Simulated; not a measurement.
# Timings for CHClSe: LDA, CCSD(T) and more

CHClSe (SMILES ClC=[Se]) has 4 atoms, and is taken here as neutral and with spin multiplicity 1. A run at the CCSD(T)/def2-TZVPP level (135 basis functions) needed 20 s, on 2 threads of an Arm Neoverse V1.

Neighbour distances: C–Se 1.74 Å, C–Cl 1.71 Å, C–H 1.09 Å. Single points, run with an electronic-structure code. Each one ran with 2 threads of an Arm Neoverse V1.

| Method | Basis | Energy (hartree) | Correlation energy (hartree) | HOMO–LUMO gap (eV) | Dipole (D) | Wall time | Notes |
| --- | --- | --- | --- | --- | --- | --- | --- |
| LDA | def2-TZVPP (135 functions) | −2895.19600 | – | 1.90 | – | 0.80 s |  |
| BLYP-D4 | def2-TZVPP (135 functions) | −2900.48984 | – | 1.93 | – | 1.4 s |  |
| B97M-V | def2-TZVPP (135 functions) | −2899.89699 | – | 2.44 | – | 6.0 s |  |
| r²SCAN-D4 | def2-TZVPP (135 functions) | −2900.39209 | – | 2.24 | 1.20 | 3.8 s | also forces |
| HSE06-D4 | def2-TZVPP (135 functions) | −2899.96852 | – | 3.15 | – | 2.2 s |  |
| LC-ωPBE | def2-TZVPP (135 functions) | −2899.96090 | – | 8.71 | – | 1.9 s |  |
| PBE0-D4 | def2-TZVPP (135 functions) | −2899.97512 | – | 3.92 | – | 2.1 s |  |
| B2PLYP | def2-TZVPP (135 functions) | −2899.91494 | – | – | – | 3.7 s | 15 frozen orbitals |
| MP2 | def2-QZVPP (246 functions) | −2898.79216 | −0.95352 | – | – | 9.5 s | 15 frozen orbitals |
| RPA@PBE | def2-TZVPP (135 functions) | −2898.70117 | −0.96763 | – | – | 2.8 s | 15 frozen orbitals |
| CCSD(T) | def2-TZVPP (135 functions) | −2898.44788 | −0.67105 | – | – | 20 s | 15 frozen orbitals |

With matching settings and hardware, B2PLYP/def2-TZVPP took about 2.7 times as long as BLYP-D4/def2-TZVPP, RPA@PBE/def2-TZVPP about 2.0 times and CCSD(T)/def2-TZVPP about 14 times. No ratio to BLYP-D4/def2-TZVPP is drawn for r²SCAN-D4/def2-TZVPP or MP2/def2-QZVPP, since the runs differ in settings.

The CCSD(T)/def2-TZVPP run was launched with `dft run in.yaml --threads 2 --pin off --events-out ev --progress --plain --max-ram 4352MiB`.

Times are wall-clock times, each measured once on a host shared with other jobs, which makes it rough. The program was a development build of December 2026, and later builds may differ in speed. Unless noted, its times include a search for a lower state from other starts. Results belong to these settings; their convergence is not shown here.
